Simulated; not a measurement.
# KI at 2 levels of theory: results, times and hardware

The system is a crystal of composition KI. A run at the r²SCAN level (4 atoms, 4×4×6 k mesh) finished in 27 s, on 1 thread of an Arm Neoverse V1, building on an earlier run. Every run below took under a minute.

Cell: 4 atoms, space group P4/nmm, edges of 6.144, 6.144 and 4.338 Å, angles of 90°, 40.94 Å³ per atom. Single points with analysis of states, computed with an electronic-structure code. Settings: a 4×4×6 k mesh; no spin polarisation; started from an earlier run. Each one ran with 1 thread of an Arm Neoverse V1.

| Method | Basis | Gap (eV) | Wall time |
| --- | --- | --- | --- |
| PBE | PAW, 420 eV | 3.25 | 13 s |
| r²SCAN | PAW, 500 eV | 3.94 | 27 s |

No ratio is drawn from the two times, since the runs differ in settings.

The r²SCAN run was launched with `dft run input.yaml --threads 1 --pin off --max-ram 2048MiB --backend cpu --events-out ev --progress --plain --runs-dir out`.

Each time is the wall time of a single run on a host shared with other jobs, which makes it rough. The times of the program are those of a development build of December 2026. Gaps are read on the k mesh, which can miss the band edges. The results hold for the settings shown, and need not be converged.
